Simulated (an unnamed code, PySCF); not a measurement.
# C3H6F3NSi2: results and run times by method

C3H6F3NSi2 (SMILES C#C[SiH2]N[SiH2]C(F)(F)F) has 15 atoms, and is taken here as neutral and with spin multiplicity 1. A run at the CCSD(T)/def2-SVP level (164 basis functions) needed 2.9 min in the unnamed code, on 2 threads of an Intel Xeon at 2.5 GHz (Skylake/Cascade Lake).

Neighbour distances include: Si–N 1.73 to 1.75 Å, Si–C 1.83 to 1.94 Å, C–F 1.35 Å, C–C 1.22 Å. Single points, computed with the unnamed code. Each run used 2 threads of an Intel Xeon at 2.5 GHz (Skylake/Cascade Lake).
- MP2 (def2-TZVPP, 385 functions; 17 frozen orbitals): 62 s; energy −1049.61222 hartree, correlation energy −1.64869 hartree
- CCSD(T) (def2-SVP, 164 functions; 17 frozen orbitals): 2.9 min; energy −1048.55849 hartree, correlation energy −1.38062 hartree

No ratio is drawn from the two times, since the runs differ in settings.

Another geometry was used too. Neighbour distances include: Si–N 1.71 to 1.75 Å, Si–C 1.85 to 1.94 Å, C–F 1.35 Å, C–C 1.20 Å. NMR calculation with field gradients, run with PySCF 2.14.0 (with in-house routines). Settings: pcSseg-1 (197 functions); density fitting; PBE0. Result: mean C shielding 76.3 ppm, mean H shielding 27.97 ppm, HOMO–LUMO gap 7.29 eV.

Another geometry was used too. Neighbour distances include: Si–N 1.71 to 1.77 Å, Si–C 1.85 to 1.94 Å, C–F 1.35 Å, C–C 1.20 Å. Single point, computed with the unnamed code. Settings: def2-SVP (164 functions); no search from other starts. r²SCAN-D4 took 5.4 s on 2 threads of an Intel Xeon at 2.5 GHz (Skylake/Cascade Lake). Result: energy −1050.35871 hartree, HOMO–LUMO gap 5.58 eV.

The CCSD(T)/def2-SVP run was launched with `dft run input.yaml --threads 2 --pin off --max-ram 5220MiB --events-out events.jsonl --progress --plain --runs-dir runs`.

Each time is the wall time of a single run on a shared host, where other jobs can slow it. The times of the unnamed code are those of a development build of December 2026. Unless noted, its times include a search for a lower state from other starts. The results hold for the settings shown, and need not be converged.
